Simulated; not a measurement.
# The cost of calculations on In2Cl4F2

In2Cl4F2 has 8 atoms, and is taken here with a charge of −1 and with spin multiplicity 2. A run at the PBE-QIDH/x2c-TZVPPall level (350 basis functions) needed 11 s, on one NVIDIA H100 GPU and 2 threads of an AMD EPYC 7R13 (Zen 3). Every run below took under a minute.

Neighbour distances: In–Cl 2.28 to 2.49 Å, In–F 1.92 Å. Single points, computed with an electronic-structure code. Settings: unrestricted. Each run used one NVIDIA H100 GPU and 2 threads of an AMD EPYC 7R13 (Zen 3).
- B3LYP5 (def2-TZVPP, 330 functions; core potential; also forces): 17 s; energy −2420.96041 hartree
- PBE-QIDH (x2c-TZVPPall, 350 functions; 58 frozen orbitals): 11 s; energy −13805.89511 hartree

No cost ratio is given, since the runs differ in settings.

The PBE-QIDH/x2c-TZVPPall run was launched with `dft run in.yaml --threads 2 --pin off --events-out ev --progress --plain --max-ram 20480MiB --backend cuda --devices 0, --max-vram 18GiB`.

Each time is the wall time of a single run on a host shared with other jobs, which makes it rough. Other jobs may have used the GPU too. The times of the program are those of a development build of December 2026. Unless noted, its times include a search for a lower state from other starts. Results belong to these settings; their convergence is not shown here.
